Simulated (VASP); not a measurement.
Timings for LaAuTe2: PBE and HSE06

The system is a crystal of composition LaAuTe2. A run at the HSE06 level (8 atoms, 3×3×1 k mesh) took 15 min in VASP, with 1 MPI rank on an AMD EPYC 9R14 (Zen 4).

Cell: 8 atoms, space group P4/nmm, edges of 4.818, 4.818 and 8.931 Å, angles of 90°, 25.91 Å³ per atom. Single point with forces and stress, run with VASP 6.6.1. Settings: plane waves to 500 eV with PAW (Au, La, Te); a 7×7×4 k mesh; no spin polarisation. PBE took 4.2 min with 1 MPI rank on an AMD EPYC (Zen 5). Result: no gap, pressure 4.9 GPa, largest force 0.010 eV/Å.

Another cell: 8 atoms, space group P4/nmm, edges of 4.576, 4.576 and 9.835 Å, angles of 90°, 25.74 Å³ per atom. Single point with forces and stress, run with VASP 6.6.1. Settings: plane waves to 400 eV with PAW (Au, La, Te); a 3×3×1 k mesh; no spin polarisation. HSE06 took 15 min with 1 MPI rank on an AMD EPYC 9R14 (Zen 4). Result: no gap, pressure 4.0 GPa, largest force 0.854 eV/Å.

The forces show that the atoms are well away from equilibrium. The time of HSE06 includes a first step with PBE, which took 23 s.

Each step of the HSE06 run was launched with:
    mpirun -np 1 vasp_std > vasp.out

Times are wall-clock times, each measured once on a shared host, where other jobs can slow it. The 3×3×1 mesh is coarse, and a denser one would cost more. Results belong to these settings; their convergence is not shown here.
